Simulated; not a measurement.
# What HF and r²SCAN cost for C3H2KNa

C3H2KNa has 7 atoms, and is taken here as neutral and with spin multiplicity 1. A run at the r²SCAN-D4/def2-SVP level (91 basis functions) finished in 1.9 s, on 1 thread of an Intel Xeon 6975P-C (Granite Rapids). Every run below took under ten seconds.

Neighbour distances include: K–Na 3.24 Å, K–C 2.89 to 3.33 Å, Na–C 2.34 Å, C–C 1.26 to 1.36 Å. Single points, run with an electronic-structure code. Each run used 1 thread of an Intel Xeon 6975P-C (Granite Rapids).
- r²SCAN-D4 (def2-SVP, 91 functions; no search from other starts): 1.9 s; energy −877.25935 hartree
- HF (STO-3G, 39 functions): 0.20 s; energy −866.10151 hartree

No cost ratio is given, since the runs differ in settings.

The r²SCAN-D4/def2-SVP run was launched with `dft run input.yaml --threads 1 --pin off --max-ram 2610MiB --events-out events.jsonl --progress --plain --runs-dir runs`.

Times are wall-clock times, each measured once on a shared host, where other jobs can slow it. The program was a development build of December 2026, and later builds may differ in speed. Unless noted, its times include a search for a lower state from other starts. Results belong to these settings; their convergence is not shown here.
